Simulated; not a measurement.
The cost of calculations on Cu2H4O4

Cu2H4O4 has 10 atoms, and is taken here with a charge of +1 and with spin multiplicity 4, which need not be its ground state. A run at the PBE0-D4/def2-TZVP level (238 basis functions) finished in 48 s, on 4 threads of an Arm Neoverse V1.

Neighbour distances: Cu–Cu 2.84 Å, Cu–O 1.80 to 1.95 Å, O–H 0.98 Å. Single points, computed with an electronic-structure code. Settings: def2-TZVP (238 functions); unrestricted; no search from other starts. Hardware for each run: 4 threads of an Arm Neoverse V1.

Method     Energy (hartree)  Wall time  Notes
PBE-D4     −3583.43405       9.0 s      started from an earlier run
r²SCAN-D4  −3584.05685       20 s       started from an earlier run
PBE0-D4    −3583.36675       48 s

No ratio to PBE-D4 is drawn for r²SCAN-D4 or PBE0-D4, because of different settings or a start from an earlier run.

The PBE0-D4 run was launched with:
    dft run in.yaml --threads 4 --pin off --events-out ev --progress --plain --max-ram 4787MiB

Times are wall-clock times, each measured once on a shared host, where other jobs can slow it. The times of the program are those of a development build of December 2026. The results hold for the settings shown, and need not be converged.
